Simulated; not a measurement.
How long does CCSD(T) take for CH3Cl4MoO?

CH3Cl4MoO has 10 atoms, and is taken here as neutral and with spin multiplicity 2. A run at the CCSD(T)/def2-TZVPP level (328 basis functions) needed 65 s, on one NVIDIA H100 GPU and 2 threads of an AMD EPYC 7R13 (Zen 3).

Neighbour distances: Mo–Cl 2.26 to 2.34 Å, Mo–O 1.78 Å, C–O 1.40 Å, C–H 1.10 Å. Single points, run with an electronic-structure code. Settings: unrestricted; core potential. Hardware for each run: one NVIDIA H100 GPU and 2 threads of an AMD EPYC 7R13 (Zen 3).

Method   Basis                       Energy (hartree)  Correlation energy (hartree)  Wall time  Notes
PBE      def2-TZVP (268 functions)   −2023.60867       –                             7.0 s
r²SCAN   def2-TZVP (268 functions)   −2024.31923       –                             5.5 s
B3LYP    def2-TZVP (268 functions)   −2024.52367       –                             4.2 s
PBE0     def2-TZVP (268 functions)   −2023.69359       –                             6.0 s
ωB97M-V  def2-TZVP (268 functions)   −2024.20259       –                             9.0 s
B2PLYP   def2-TZVP (268 functions)   −2023.65156       –                             9.5 s      26 frozen orbitals
MP2      def2-QZVPP (565 functions)  −2021.87688       −1.55830                      20 s       26 frozen orbitals
CCSD(T)  def2-TZVPP (328 functions)  −2021.80826       −1.55315                      65 s       26 frozen orbitals

No ratio to PBE/def2-TZVP is drawn for the higher levels, because of different settings or searches for a lower state.

The CCSD(T)/def2-TZVPP run was launched with:
    dft run in.yaml --threads 2 --pin off --events-out ev --progress --plain --max-ram 49920MiB --backend cuda --devices 0, --max-vram 37GiB

Times are wall-clock times, each measured once on a shared host, where other jobs can slow it. Other jobs may have used the GPU too. The program was a development build of December 2026, and later builds may differ in speed. Unless noted, its times include a search for a lower state from other starts. Results belong to these settings; their convergence is not shown here.
